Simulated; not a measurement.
# What PBE and r²SCAN cost for Ti2Cr3Si

The system is a crystal of composition Ti2Cr3Si. A run at the r²SCAN level (12 atoms, 12×12×6 k mesh) took 28 s, on 4 threads of an AMD EPYC 9R45 (Zen 5). Every run below took under a minute.

Cell: 12 atoms, space group P6_3/mmc, edges of 4.798, 4.798 and 8.070 Å, angles of 90°, 90° and 120°, 13.40 Å³ per atom. Single points with forces and stress, computed with an electronic-structure code. Settings: no spin polarisation. Hardware for each run: 4 threads of an AMD EPYC 9R45 (Zen 5).
- LDA (plane waves to 420 eV with PAW; 12×12×6 mesh; also bands on a path, DOS, populations and fields on a grid): 15 s; no gap, pressure −12.0 GPa, largest force 0.122 eV/Å
- PBE (plane waves to 420 eV with PAW; 6×6×4 mesh): 1.3 s; no gap, pressure 0.1 GPa, largest force 0.003 eV/Å
- r²SCAN (plane waves to 500 eV with PAW; 12×12×6 mesh; also bands on a path, DOS, populations and fields on a grid): 28 s; no gap, pressure −2.9 GPa, largest force 0.068 eV/Å

No ratio to PBE is drawn for r²SCAN, since the runs differ in settings.

The r²SCAN run was launched with `dft run input.yaml --threads 4 --pin off --max-ram 8192MiB --backend cpu --events-out ev --progress --plain --runs-dir out`.

Times are wall-clock times, each measured once on a shared host, where other jobs can slow it. The program was a development build of December 2026, and later builds may differ in speed. The results hold for the settings shown, and need not be converged.
